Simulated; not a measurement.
How long does CCSD(T) take for InGeOF3?

InGeOF3 has 6 atoms, and is taken here as neutral and with spin multiplicity 1. A run at the CCSD(T)/def2-SVP level (114 basis functions) needed 19 s, on 2 threads of an Intel Xeon Platinum 8375C (Ice Lake). Every run below took under a minute.

Neighbour distances: In–Ge 3.10 Å, Ge–F 1.83 Å, Ge–O 1.64 Å. Single points, computed with an electronic-structure code. Settings: core potential. Each one ran with 2 threads of an Intel Xeon Platinum 8375C (Ice Lake).

Method   Basis                       Energy (hartree)  Correlation energy (hartree)  HOMO–LUMO gap (eV)  Dipole (D)  Wall time  Notes
PBE0     def2-SVPD (162 functions)   −2640.89661       –                             6.30                7.49        9.3 s      also forces
MP2      def2-TZVPP (222 functions)  −2639.59028       −1.51842                      –                   –           7.5 s      17 frozen orbitals
CCSD(T)  def2-SVP (114 functions)    −2638.39628       −1.07469                      –                   –           19 s       17 frozen orbitals

No ratio to PBE0/def2-SVPD is drawn for MP2/def2-TZVPP or CCSD(T)/def2-SVP, since the runs differ in settings.

The CCSD(T)/def2-SVP run was launched with:
    dft run input.yaml --threads 2 --pin off --max-ram 4350MiB --events-out events.jsonl --progress --plain --runs-dir runs

Times are wall-clock times, each measured once on a host shared with other jobs, which makes it rough. The times of the program are those of a development build of December 2026. Unless noted, its times include a search for a lower state from other starts. Results belong to these settings; their convergence is not shown here.
